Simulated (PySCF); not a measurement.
CBrF3: results and run times by method

CBrF3 has 5 atoms, and is taken here with a charge of −1 and with spin multiplicity 2. A run at the PBE0-D3(BJ)/ma-def2-TZVP level (192 basis functions) finished in 17 s in PySCF, on 1 thread of an Arm Neoverse V1. Every run below took under a minute.

Neighbour distances: C–Br 1.93 Å, C–F 1.32 Å. Single points, run with PySCF 2.14.0 (with in-house routines). Settings: ma-def2-TZVP (192 functions); unrestricted; density fitting. Each run used 1 thread of an Arm Neoverse V1.

Method       Energy (hartree)  Wall time
PBE-D3(BJ)   −2911.22494       21 s
PBE0-D3(BJ)  −2911.30259       17 s

At the same numerical settings on the same kind of machine, PBE0-D3(BJ) took about 0.79 times as long as PBE-D3(BJ). A ratio under one can come from fewer iterations or a quieter host. The highest filled level lies above zero in at least one run, where the extra charge is then held only by the finite basis.

Times are wall-clock times, each measured once on a shared host, where other jobs can slow it. Results belong to these settings; their convergence is not shown here.
